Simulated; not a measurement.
# How long does MP2 take for CHAlFO?

CHAlFO (SMILES [F][AlH-]1[C]=[O+]1) has 5 atoms, and is taken here as neutral and with spin multiplicity 2. A run at the MP2/def2-TZVPP level (149 basis functions) took 4.2 s, on 1 thread of an Arm Neoverse V2. Every run below took under ten seconds.

Neighbour distances include: Al–F 1.66 Å, Al–O 1.99 Å, Al–C 2.04 Å, C–O 1.22 Å. Single points, run with an electronic-structure code. Settings: unrestricted. Each run used 1 thread of an Arm Neoverse V2.
- PBE0 (def2-TZVPD, 169 functions; also forces): 9.6 s; energy −455.97409 hartree, dipole 1.34 D
- MP2 (def2-TZVPP, 149 functions; 8 frozen orbitals): 4.2 s; energy −455.47786 hartree, correlation energy −0.67722 hartree
- CCSD(T) (def2-SVP, 65 functions; 8 frozen orbitals): 5.7 s; energy −455.00789 hartree, correlation energy −0.56371 hartree

No ratio to PBE0/def2-TZVPD is drawn for MP2/def2-TZVPP or CCSD(T)/def2-SVP, since the runs differ in settings.

Another geometry was used too. Neighbour distances include: Al–F 1.65 Å, Al–O 1.94 Å, Al–C 2.01 Å, C–O 1.21 Å. Single point, run with an electronic-structure code. Settings: def2-SVP (65 functions); unrestricted; no search from other starts. r²SCAN-D4 took 2.1 s on 1 thread of an Arm Neoverse V2. Result: energy −455.83246 hartree.

The MP2/def2-TZVPP run was launched with `dft run input.yaml --threads 1 --pin off --max-ram 2610MiB --events-out events.jsonl --progress --plain --runs-dir runs`.

Each time is the wall time of a single run on a host shared with other jobs, which makes it rough. The program was a development build of December 2026, and later builds may differ in speed. Unless noted, its times include a search for a lower state from other starts. Results belong to these settings; their convergence is not shown here.
